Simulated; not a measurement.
Timings for Al2N2H6Cl2: HF and r²SCAN

Al2N2H6Cl2 (SMILES [NH3+][AlH-]([Cl])[NH+]=[AlH-][Cl]) has 12 atoms, and is taken here as neutral and with spin multiplicity 1. A run at the r²SCAN-D4/def2-SVP level (130 basis functions) finished in 3.3 s, on 2 threads of an Arm Neoverse V2. Every run below took under ten seconds.

Neighbour distances: Al–Cl 2.04 Å, Al–N 1.78 to 2.06 Å, Al–H 1.53 to 1.54 Å, N–H 1.02 Å. Single points, run with an electronic-structure code. Hardware for each run: 2 threads of an Arm Neoverse V2.

Method     Basis                     Energy (hartree)  HOMO–LUMO gap (eV)  Wall time  Notes
r²SCAN-D4  def2-SVP (130 functions)  −1517.92843       5.16                3.3 s      no search from other starts
HF         STO-3G (52 functions)     −1498.46831       –                   0.26 s

No ratio is drawn from the two times, since the runs differ in settings.

The r²SCAN-D4/def2-SVP run was launched with:
    dft run input.yaml --threads 2 --pin off --max-ram 6090MiB --events-out events.jsonl --progress --plain --runs-dir runs

Times are wall-clock times, each measured once on a shared host, where other jobs can slow it. The program was a development build of December 2026, and later builds may differ in speed. Unless noted, its times include a search for a lower state from other starts. Results belong to these settings; their convergence is not shown here.
